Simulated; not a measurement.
The cost of calculations on C2H6S4W

C2H6S4W has 13 atoms, and is taken here as neutral and with spin multiplicity 1. A run at the CCSD(T)/def2-SVP level (162 basis functions) needed 9.0 s, on one NVIDIA H100 GPU and 2 threads of an AMD EPYC 7R13 (Zen 3), building on an earlier run.

Neighbour distances: W–S 2.15 to 2.32 Å, C–S 1.84 Å, C–H 1.11 Å. Single points, run with an electronic-structure code. Settings: no search from other starts; core potential; started from an earlier run. Each one ran with one NVIDIA H100 GPU and 2 threads of an AMD EPYC 7R13 (Zen 3).

Method     Basis                      Energy (hartree)  Correlation energy (hartree)  HOMO–LUMO gap (eV)  Wall time  Notes
PBE-D4     def2-TZVP (286 functions)  −1739.24628       –                             2.44                3.0 s
B97M-V     def2-TZVP (286 functions)  −1739.55871       –                             2.84                4.4 s
r²SCAN-D4  def2-TZVP (286 functions)  −1739.85700       –                             2.70                6.5 s
B3LYP-D4   def2-TZVP (286 functions)  −1740.08056       –                             3.76                6.5 s
PBE0-D4    def2-TZVP (286 functions)  −1739.30870       –                             4.11                5.0 s
MP2        def2-TZVP (286 functions)  −1737.45199       −1.50759                      –                   7.5 s      22 frozen orbitals
RPA@PBE    def2-TZVP (286 functions)  −1738.12635       −2.28652                      –                   7.0 s      22 frozen orbitals
CCSD(T)    def2-SVP (162 functions)   −1736.57260       −1.29317                      –                   9.0 s      22 frozen orbitals

No ratio to PBE-D4/def2-TZVP is drawn for the higher levels, because of different settings or a start from an earlier run.

The CCSD(T)/def2-SVP run was launched with:
    dft run in.yaml --threads 2 --pin off --events-out ev --progress --plain --max-ram 32768MiB --backend cuda --devices 0, --max-vram 18GiB

Times are wall-clock times, each measured once on a host shared with other jobs, which makes it rough. Other jobs may have used the GPU too. The times of the program are those of a development build of December 2026. Results belong to these settings; their convergence is not shown here.
